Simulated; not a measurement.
# What HF and r²SCAN cost for C3H7LiSn

C3H7LiSn has 12 atoms, and is taken here as neutral and with spin multiplicity 1. A run at the r²SCAN-D4/def2-SVP level (112 basis functions) took 2.8 s, on 2 threads of an Arm Neoverse V1. Every run below took under ten seconds.

Neighbour distances include: Sn–C 2.22 to 2.28 Å, Li–Sn 2.76 Å, C–C 1.49 to 1.51 Å, Li–C 2.50 Å. Single points, run with an electronic-structure code. Each one ran with 2 threads of an Arm Neoverse V1.

| Method | Basis | Energy (hartree) | Wall time | Notes |
| --- | --- | --- | --- | --- |
| r²SCAN-D4 | def2-SVP (112 functions) | −340.21006 | 2.8 s | no search from other starts; core potential |
| HF | STO-3G (54 functions) | −6086.84435 | 0.54 s |  |

No ratio is drawn from the two times, since the runs differ in settings.

The r²SCAN-D4/def2-SVP run was launched with `dft run input.yaml --threads 2 --pin off --max-ram 4350MiB --events-out events.jsonl --progress --plain --runs-dir runs`.

Times are wall-clock times, each measured once on a shared host, where other jobs can slow it. The times of the program are those of a development build of December 2026. Unless noted, its times include a search for a lower state from other starts. The results hold for the settings shown, and need not be converged.
